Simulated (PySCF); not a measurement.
C5H10OS at 3 levels of theory: results, times and hardware

C5H10OS (SMILES C=C(CC)S(C)=O) has 17 atoms, and is taken here as neutral and with spin multiplicity 1. An NMR calculation at the PBE0/pcSseg-1 level (176 basis functions) took 30 s in PySCF, on 1 thread of an Arm Neoverse V2. Every run below took under a minute.

Neighbour distances: S–O 1.46 Å, C–S 1.84 to 1.86 Å, C–C 1.32 to 1.53 Å, C–H 1.08 to 1.09 Å. NMR calculations with field gradients, computed with PySCF 2.14.0 (with in-house routines). Settings: density fitting. Each one ran with 1 thread of an Arm Neoverse V2.

Method   Basis                     Mean C shielding (ppm)  Mean H shielding (ppm)  HOMO–LUMO gap (eV)  Wall time  Notes
LC-ωPBE  pcseg-1 (152 functions)   123.9                   29.19                   11.23               31 s
PBE0     pcSseg-1 (176 functions)  110.0                   28.98                   6.34                30 s       also fields on a grid
X3LYP    pcSseg-1 (176 functions)  104.0                   29.09                   6.05                24 s

No ratio to LC-ωPBE/pcseg-1 is drawn for PBE0/pcSseg-1 or X3LYP/pcSseg-1, since the runs differ in settings.

Each time is the wall time of a single run on a shared host, where other jobs can slow it. The results hold for the settings shown, and need not be converged.
